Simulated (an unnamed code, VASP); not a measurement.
# How long does r²SCAN take for PbSe2?

The system is a crystal of composition PbSe2. A relaxation of cell and atoms at the r²SCAN+rVV10 level (6 atoms, 8×8×8 k mesh) took 3.6 min in the unnamed code, on 2 threads of an Arm Neoverse V2.

Starting cell: 6 atoms, space group I4_1/amd, edges of 11.537 Å, angles of 159.3°, 159.3° and 29.4°, 31.97 Å³ per atom. Relaxation of cell and atoms, run with the unnamed code. Settings: plane waves to 500 eV with PAW; an 8×8×8 k mesh; no spin polarisation. r²SCAN+rVV10 took 3.6 min on 2 threads of an Arm Neoverse V2. Result: relaxed volume 32.75 Å³/atom, no gap.

Starting cell: 6 atoms, space group I4_1/amd, edges of 7.895 Å, angles of 139.4°, 139.4° and 58.8°, 34.43 Å³ per atom. Relaxation of cell and atoms, computed with VASP 6.6.1. Settings: plane waves to 500 eV with PAW (Pb_d, Se); a 6×6×6 k mesh; no spin polarisation; PBEsol. Result: relaxed volume 34.13 Å³/atom, no gap.

The r²SCAN+rVV10 run was launched with `dft run input.yaml --threads 2 --pin off --max-ram 2211MiB --backend cpu --events-out ev --progress --plain --runs-dir out`.

Times are wall-clock times, each measured once on a shared host, where other jobs can slow it. The times of the unnamed code are those of a development build of December 2026. Results belong to these settings; their convergence is not shown here.
